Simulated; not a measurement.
# Timings for Ga33N31: PBEsol and HSE06

The system is a supercell of composition Ga33N31 with a charge of +3 per cell. A run at the HSE06 level (64 atoms, 1×1×1 shifted k mesh) needed 44 s, on one NVIDIA GB300 GPU and 8 threads of an Arm Neoverse V2. Every run below took under a minute.

Cell: 64 atoms, edges of 8.996 Å, angles of 90°, 11.38 Å³ per atom. Single point with forces, populations and analysis of states, run with an electronic-structure code. Settings: plane waves to 420 eV with PAW; a 1×1×1 shifted k mesh; spin-polarised; symmetry off. HSE06 took 44 s on one NVIDIA GB300 GPU and 8 threads of an Arm Neoverse V2. Result: gap 1.39 eV, largest force 0.375 eV/Å, net moment 1.00 μB.

Starting cell: 64 atoms, edges of 8.996 Å, angles of 90°, 11.38 Å³ per atom. Its atoms' positions may differ from those above. Relaxation of the atoms, computed with an electronic-structure code. Further output: populations. Settings: plane waves to 420 eV with PAW; a 1×1×1 shifted k mesh; spin-polarised; symmetry off. PBEsol took 10 s on one NVIDIA GB300 GPU and 8 threads of an Arm Neoverse V2. Result: gap 0.50 eV, net moment 1.00 μB.

The HSE06 run was launched with `dft run in.yaml --threads 8 --pin off --max-ram 118750MiB --runs-dir r --events-out ev --progress --plain --backend cuda --devices 0,`.

Times are wall-clock times, each measured once on a host shared with other jobs, which makes it rough. Other jobs may have used the GPU too. The times of the program are those of a development build of December 2026. With spin, its times can include a search for a lower state. Gaps lie between the cell's highest filled and lowest empty level on the k mesh. The 1×1×1 mesh is coarse, and a denser one would cost more. Results belong to these settings; their convergence is not shown here.
